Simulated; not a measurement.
How long does CCSD(T) take for PHTeF?

PHTeF (SMILES F[P-][TeH]) has 4 atoms, and is taken here with a charge of −1 and with spin multiplicity 1. A run at the CCSD(T)/def2-TZVPPD level (164 basis functions) finished in 62 s, on 2 threads of an Arm Neoverse V2. Every run below took under five minutes.

Neighbour distances: P–Te 2.41 Å, P–F 1.73 Å, Te–H 1.73 Å. Single points, computed with an electronic-structure code. Hardware for each run: 2 threads of an Arm Neoverse V2.

Method     Basis                     Energy (hartree)  HOMO–LUMO gap (eV)  Wall time  Notes
r²SCAN-D4  def2-SVPD (90 functions)  −709.73182        2.46                1.4 s      no search from other starts; core potential
HF         STO-3G (42 functions)     −6982.49087       –                   0.22 s

No ratio is drawn from the two times, since the runs differ in settings. The highest filled level lies above zero in at least one run, where the extra charge is then held only by the finite basis.

Another geometry was used too. Neighbour distances: P–Te 2.46 Å, P–F 1.74 Å, Te–H 1.73 Å. Single point, computed with an electronic-structure code. Settings: def2-TZVPPD (164 functions); core potential. CCSD(T) (10 frozen orbitals) took 62 s on 2 threads of an Arm Neoverse V2. Result: energy −708.75248 hartree, correlation energy −0.90253 hartree.

The CCSD(T)/def2-TZVPPD run was launched with:
    dft run input.yaml --threads 2 --pin off --max-ram 4350MiB --events-out events.jsonl --progress --plain --runs-dir runs

Times are wall-clock times, each measured once on a host shared with other jobs, which makes it rough. The program was a development build of December 2026, and later builds may differ in speed. Unless noted, its times include a search for a lower state from other starts. The results hold for the settings shown, and need not be converged.
